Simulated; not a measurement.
# In2H4O2F2 at 2 levels of theory: results, times and hardware

In2H4O2F2 has 10 atoms, and is taken here as neutral and with spin multiplicity 1. A run at the r²SCAN-D4/def2-SVP level (128 basis functions) needed 2.8 s, on 2 threads of an Arm Neoverse V2. Every run below took under ten seconds.

Neighbour distances: In–F 2.08 to 2.22 Å, In–O 1.93 to 2.24 Å, In–H 1.65 Å, O–H 0.96 to 1.00 Å. No bond of normal length joins InF and InH4O2F, which come within 1.57 Å. Single points, computed with an electronic-structure code. Hardware for each run: 2 threads of an Arm Neoverse V2.
- r²SCAN-D4 (def2-SVP, 128 functions; no search from other starts; core potential): 2.8 s; energy −732.65263 hartree, HOMO–LUMO gap 4.68 eV
- HF (STO-3G, 78 functions): 1.2 s; energy −11711.85352 hartree

No ratio is drawn from the two times, since the runs differ in settings.

The r²SCAN-D4/def2-SVP run was launched with `dft run input.yaml --threads 2 --pin off --max-ram 6090MiB --events-out events.jsonl --progress --plain --runs-dir runs`.

Each time is the wall time of a single run on a host shared with other jobs, which makes it rough. The times of the program are those of a development build of December 2026. Unless noted, its times include a search for a lower state from other starts. Results belong to these settings; their convergence is not shown here.
